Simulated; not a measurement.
# CH3OSn: results and run times by method

CH3OSn has 6 atoms, and is taken here with a charge of −1 and with spin multiplicity 1. A run at the CCSD(T)/def2-TZVPPD level (184 basis functions) needed 98 s, on 2 threads of an Arm Neoverse V2. Every run below took under five minutes.

Neighbour distances: Sn–C 2.26 Å, C–O 1.30 Å, Sn–H 1.79 to 1.87 Å, O–H 1.01 Å. Single points, run with an electronic-structure code. Settings: def2-TZVPPD (184 functions); core potential. Each one ran with 2 threads of an Arm Neoverse V2.

| Method | Energy (hartree) | Correlation energy (hartree) | HOMO–LUMO gap (eV) | Wall time | Notes |
| --- | --- | --- | --- | --- | --- |
| PBE-D4 | −329.27363 | – | – | 2.5 s |  |
| r²SCAN-D4 | −329.41665 | – | – | 6.0 s |  |
| B3LYP-D4 | −329.48739 | – | – | 3.7 s |  |
| PBE0-D4 | −329.27421 | – | 3.40 | 3.4 s |  |
| ωB97M-V | −329.30580 | – | – | 12 s |  |
| CCSD(T) | −328.54160 | −0.78164 | – | 98 s | 6 frozen orbitals |

With matching settings and hardware, r²SCAN-D4 took about 2.4 times as long as PBE-D4, ωB97M-V about 4.7 times and CCSD(T) about 40 times.

The CCSD(T) run was launched with `dft run in.yaml --threads 2 --pin off --events-out ev --progress --plain --max-ram 4352MiB`.

Times are wall-clock times, each measured once on a shared host, where other jobs can slow it. The program was a development build of December 2026, and later builds may differ in speed. Unless noted, its times include a search for a lower state from other starts. The results hold for the settings shown, and need not be converged.
